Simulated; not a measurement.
# What PBE and r²SCAN cost for Ti3In

The system is a crystal of composition Ti3In. A relaxation of cell and atoms at the r²SCAN level (4 atoms, 6×6×4 k mesh) took 54 s, on 1 thread of an Arm Neoverse V2. Every run below took under a minute.

Starting cell: 4 atoms, space group P6/mmm, edges of 4.322, 4.322 and 4.561 Å, angles of 90°, 90° and 120°, 18.44 Å³ per atom. Relaxations of cell and atoms, computed with an electronic-structure code. Settings: a 6×6×4 k mesh; no spin polarisation.
- PBE (plane waves to 420 eV with PAW): 37 s on 1 thread of an Arm Neoverse V1; relaxed volume 25.57 Å³/atom, no gap
- r²SCAN (plane waves to 500 eV with PAW): 54 s on 1 thread of an Arm Neoverse V2; relaxed volume 25.17 Å³/atom, no gap

No ratio is drawn from the two times, since the runs differ in hardware and settings.

The r²SCAN run was launched with `dft run input.yaml --threads 1 --pin off --max-ram 3072MiB --backend cpu --events-out ev --progress --plain --runs-dir out`.

Each time is the wall time of a single run on a host shared with other jobs, which makes it rough. The times of the program are those of a development build of December 2026. The results hold for the settings shown, and need not be converged.
